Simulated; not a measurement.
What r²SCAN and CCSD(T) cost for C4H8O3S

C4H8O3S (SMILES CCS(=O)CC(=O)O) has 16 atoms, and is taken here as neutral and with spin multiplicity 1. A run at the CCSD(T)/def2-SVP level (156 basis functions) took 67 s, on 4 threads of an Arm Neoverse V1. Every run below took under five minutes.

Neighbour distances include: S–O 1.52 Å, C–S 1.87 to 1.90 Å, C–O 1.22 to 1.35 Å, C–C 1.50 to 1.52 Å. Single points, run with an electronic-structure code. Hardware for each run: 4 threads of an Arm Neoverse V1.

Method   Basis                       Energy (hartree)  Correlation energy (hartree)  Wall time  Notes
MP2      def2-TZVPP (371 functions)  −779.95566        −1.57078                      14 s       12 frozen orbitals
CCSD(T)  def2-SVP (156 functions)    −779.12219        −1.35199                      67 s       12 frozen orbitals

No ratio is drawn from the two times, since the runs differ in settings.

Another geometry was used too. Neighbour distances include: S–O 1.46 Å, C–S 1.86 to 1.89 Å, C–O 1.21 to 1.34 Å, C–C 1.49 to 1.51 Å. Single point, run with an electronic-structure code. Settings: def2-SVP (156 functions); no search from other starts. r²SCAN-D4 took 2.7 s on 4 threads of an Arm Neoverse V1. Result: energy −780.43314 hartree.

The CCSD(T)/def2-SVP run was launched with:
    dft run input.yaml --threads 4 --pin off --max-ram 7830MiB --events-out events.jsonl --progress --plain --runs-dir runs

Each time is the wall time of a single run on a host shared with other jobs, which makes it rough. The program was a development build of December 2026, and later builds may differ in speed. Unless noted, its times include a search for a lower state from other starts. Results belong to these settings; their convergence is not shown here.
